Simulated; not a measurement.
How long does CCSD(T) take for C2H6FGaO?

C2H6FGaO (SMILES [CH3][GaH][CH](O)F) has 11 atoms, and is taken here as neutral and with spin multiplicity 1. A run at the CCSD(T)/def2-SVP level (118 basis functions) took 18 s, on 2 threads of an Intel Xeon Platinum 8259CL (Cascade Lake).

Neighbour distances include: Ga–C 1.99 to 2.02 Å, C–F 1.42 Å, C–O 1.38 Å, Ga–H 1.58 Å. Single points, computed with an electronic-structure code. Hardware for each run: 2 threads of an Intel Xeon Platinum 8259CL (Cascade Lake).

Method   Basis                       Energy (hartree)  Correlation energy (hartree)  Wall time  Notes
MP2      def2-TZVPP (256 functions)  −2177.92697       −1.06963                      8.4 s      13 frozen orbitals
CCSD(T)  def2-SVP (118 functions)    −2177.22445       −0.92301                      18 s       13 frozen orbitals

No ratio is drawn from the two times, since the runs differ in settings.

The CCSD(T)/def2-SVP run was launched with:
    dft run input.yaml --threads 2 --pin off --max-ram 5220MiB --events-out events.jsonl --progress --plain --runs-dir runs

Times are wall-clock times, each measured once on a shared host, where other jobs can slow it. The times of the program are those of a development build of December 2026. Unless noted, its times include a search for a lower state from other starts. The results hold for the settings shown, and need not be converged.
